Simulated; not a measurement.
# C3H4FGa at 4 levels of theory: results, times and hardware

C3H4FGa (SMILES C#[C][Ga]([CH3])[F]) has 9 atoms, and is taken here as neutral and with spin multiplicity 1. A run at the CCSD(T)/def2-SVP level (108 basis functions) finished in 9.3 s, on 2 threads of an Intel Xeon Platinum 8488C (Sapphire Rapids). Every run below took under ten seconds.

Neighbour distances: Ga–F 1.77 Å, Ga–C 1.91 to 1.96 Å, C–C 1.22 Å, C–H 1.07 to 1.09 Å. Single points, computed with an electronic-structure code. Each run used 2 threads of an Intel Xeon Platinum 8488C (Sapphire Rapids).

| Method | Basis | Energy (hartree) | Correlation energy (hartree) | HOMO–LUMO gap (eV) | Dipole (D) | Wall time | Notes |
| --- | --- | --- | --- | --- | --- | --- | --- |
| PBE0 | def2-TZVPD (241 functions) | −2141.00441 | – | 6.87 | 2.81 | 6.9 s | also forces |
| MP2 | def2-TZVPP (228 functions) | −2139.65878 | −0.94996 | – | – | 7.2 s | 13 frozen orbitals |
| CCSD(T) | def2-SVP (108 functions) | −2139.03352 | −0.83279 | – | – | 9.3 s | 13 frozen orbitals |

No ratio to PBE0/def2-TZVPD is drawn for MP2/def2-TZVPP or CCSD(T)/def2-SVP, since the runs differ in settings.

Another geometry was used too. Neighbour distances: Ga–F 1.76 Å, Ga–C 1.97 to 2.03 Å, C–C 1.21 Å, C–H 1.06 to 1.09 Å. Single point, run with an electronic-structure code. Settings: def2-SVP (108 functions); no search from other starts. r²SCAN-D4 took 1.3 s on 2 threads of an Intel Xeon Platinum 8488C (Sapphire Rapids). Result: energy −2140.86831 hartree.

The CCSD(T)/def2-SVP run was launched with `dft run input.yaml --threads 2 --pin off --max-ram 4350MiB --events-out events.jsonl --progress --plain --runs-dir runs`.

Each time is the wall time of a single run on a host shared with other jobs, which makes it rough. The program was a development build of December 2026, and later builds may differ in speed. Unless noted, its times include a search for a lower state from other starts. The results hold for the settings shown, and need not be converged.
